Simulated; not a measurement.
# Timings for GaNHSeCl: HF and r²SCAN

GaNHSeCl has 5 atoms, and is taken here as neutral and with spin multiplicity 1. A run at the r²SCAN-D4/def2-SVP level (101 basis functions) took 1.4 s, on 1 thread of an AMD EPYC 9R45 (Zen 5).

Neighbour distances include: Ga–Se 2.89 Å, Se–Cl 2.68 Å, Ga–Cl 2.31 Å, N–Se 1.68 Å. Single points, run with an electronic-structure code. Each one ran with 1 thread of an AMD EPYC 9R45 (Zen 5).
- r²SCAN-D4 (def2-SVP, 101 functions; no search from other starts): 1.4 s; energy −4841.15522 hartree, HOMO–LUMO gap 1.61 eV
- HF (STO-3G, 51 functions): 1.6 s; energy −4783.22861 hartree

No ratio is drawn from the two times, since the runs differ in settings.

The r²SCAN-D4/def2-SVP run was launched with `dft run input.yaml --threads 1 --pin off --max-ram 2610MiB --events-out events.jsonl --progress --plain --runs-dir runs`.

Each time is the wall time of a single run on a shared host, where other jobs can slow it. The program was a development build of December 2026, and later builds may differ in speed. Unless noted, its times include a search for a lower state from other starts. Results belong to these settings; their convergence is not shown here.
